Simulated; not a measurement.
# The cost of calculations on Be2

Be2 has 2 atoms, and is taken here with a charge of −1 and with spin multiplicity 2. A run at the full CI/aug-cc-pVDZ level (46 basis functions) finished in 77 s, on 1 thread of an Arm Neoverse V2. Every run below took under five minutes.

No bond of normal length joins Be and Be, which come within 5.82 Å. The geometry need not be a minimum. Single points, computed with an electronic-structure code. Each run used 1 thread of an Arm Neoverse V2.

| Method | Basis | Energy (hartree) | Correlation energy (hartree) | Wall time | Notes |
| --- | --- | --- | --- | --- | --- |
| PBE | aug-cc-pVDZ (46 functions) | −29.27070 | – | 7.5 s | unrestricted |
| r²SCAN | aug-cc-pVDZ (46 functions) | −29.30845 | – | 15 s | unrestricted; also forces |
| HF | aug-cc-pVDZ (46 functions) | −29.12960 | – | 0.90 s | unrestricted |
| B3LYP | aug-cc-pVDZ (46 functions) | −29.35163 | – | 7.5 s | unrestricted |
| CAM-B3LYP | aug-cc-pVDZ (46 functions) | −29.29622 | – | 6.5 s | unrestricted |
| r²SCANh | aug-cc-pVDZ (46 functions) | −29.30792 | – | 13 s | unrestricted |
| B2PLYP | aug-cc-pVDZ (46 functions) | −29.29184 | – | 27 s | 2 frozen orbitals; unrestricted |
| MP2 | 6-31G* (30 functions) | −29.12500 | −0.04951 | 0.33 s | 2 frozen orbitals; unrestricted; no search from other starts; scalar-relativistic; also forces |
| RPA@PBE | aug-cc-pVDZ (46 functions) | −29.30299 | −0.18875 | 12 s | 2 frozen orbitals; unrestricted |
| MRCISD+Q(3,3) | aug-cc-pVDZ (46 functions) | −29.22812 | – | 3.7 s | frozen core; restricted open-shell |
| CCSD(T) | aug-cc-pVDZ (46 functions) | −29.22426 | −0.09554 | 6.5 s | 2 frozen orbitals; restricted open-shell; also forces |
| CCSDT(Q) | aug-cc-pVDZ (46 functions) | −29.22504 | −0.09631 | 19 s | 2 frozen orbitals; restricted open-shell |
| full CI | aug-cc-pVDZ (46 functions) | −29.22505 | – | 77 s | 2 frozen orbitals; restricted open-shell |

No ratio to PBE/aug-cc-pVDZ is drawn for the higher levels, because of different settings or searches for a lower state. The highest filled level lies above zero in at least one run, where the extra charge is then held only by the finite basis. ⟨S²⟩ of the unrestricted determinant reaches 1.03, against 0.75 for a pure spin state. CCSDT(Q)/aug-cc-pVDZ lies 0.78 millihartree below CCSD(T)/aug-cc-pVDZ. The T1 diagnostic reaches 0.051, so coupled cluster is less dependable here than usual.

The full CI/aug-cc-pVDZ run was launched with `dft run in.yaml --threads 1 --pin off --events-out ev --progress --plain --max-ram 2393MiB`.

Times are wall-clock times, each measured once on a host shared with other jobs, which makes it rough. The times of the program are those of a development build of December 2026. Unless noted, its times include a search for a lower state from other starts. The results hold for the settings shown, and need not be converged.
